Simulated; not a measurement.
CH6GeO2: results and run times by method

CH6GeO2 (SMILES C[O][GeH2][OH]) has 10 atoms, and is taken here as neutral and with spin multiplicity 3, which need not be its ground state. A run at the CCSD(T)/cc-pVDZ level (99 basis functions) took 5.4 min, on 1 thread of an Arm Neoverse V1.

Neighbour distances include: Ge–O 1.76 to 1.78 Å, C–O 1.41 Å, Ge–H 1.53 to 1.54 Å, O–H 0.96 Å. Single points, run with an electronic-structure code. Settings: cc-pVDZ (99 functions); unrestricted. Hardware for each run: 1 thread of an Arm Neoverse V1.

Method   Energy (hartree)  Correlation energy (hartree)  Wall time  Notes
PBE      −2268.38651       –                             52 s
revPBE   −2268.69777       –                             53 s
r²SCAN   −2268.80503       –                             83 s
HF       −2266.19911       –                             37 s
B3LYP    −2268.95579       –                             52 s
PBE0     −2268.43619       –                             30 s
ωB97X    −2268.88768       –                             1.7 min
B2PLYP   −2268.30533       –                             60 s       12 frozen orbitals
MP2      −2266.80223       −0.60312                      30 s       12 frozen orbitals
CCSD(T)  −2266.87021       −0.67110                      5.4 min    12 frozen orbitals

No ratio to PBE is drawn for the higher levels, because of different settings or searches for a lower state. MP2 gives 90 % of the correlation energy of CCSD(T).

The CCSD(T) run was launched with:
    dft run in.yaml --threads 1 --pin off --max-ram 2610MiB --events-out events.jsonl --progress --plain --runs-dir runs

Times are wall-clock times, each measured once on a host shared with other jobs, which makes it rough. The times of the program are those of a development build of December 2026. Unless noted, its times include a search for a lower state from other starts. The results hold for the settings shown, and need not be converged.
